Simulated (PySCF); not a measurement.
The cost of calculations on C5H3F3

C5H3F3 (SMILES FC1=CC(F)(F)C=C1) has 11 atoms, and is taken here as neutral and with spin multiplicity 1. An NMR calculation at the LC-ωPBE/pcSseg-1 level (151 basis functions) took 26 s in PySCF, on 1 thread of an Arm Neoverse V1. Every run below took under a minute.

Neighbour distances: C–F 1.32 to 1.35 Å, C–C 1.34 to 1.52 Å, C–H 1.09 Å. NMR calculations, computed with PySCF 2.14.0 (with in-house routines). Settings: pcSseg-1 (151 functions); density fitting. Each run used 1 thread of an Arm Neoverse V1.

Method   Mean C shielding (ppm)  Mean H shielding (ppm)  HOMO–LUMO gap (eV)  Wall time
KT3      54.3                    25.59                   3.21                22 s
PBE      42.3                    25.34                   3.17                20 s
LC-ωPBE  46.0                    25.16                   10.25               26 s
WP04     33.4                    25.74                   4.25                15 s
ωB97X-D  45.2                    25.32                   8.91                19 s

With matching settings and hardware, ωB97X-D took about as long as PBE.

Each time is the wall time of a single run on a shared host, where other jobs can slow it. Results belong to these settings; their convergence is not shown here.
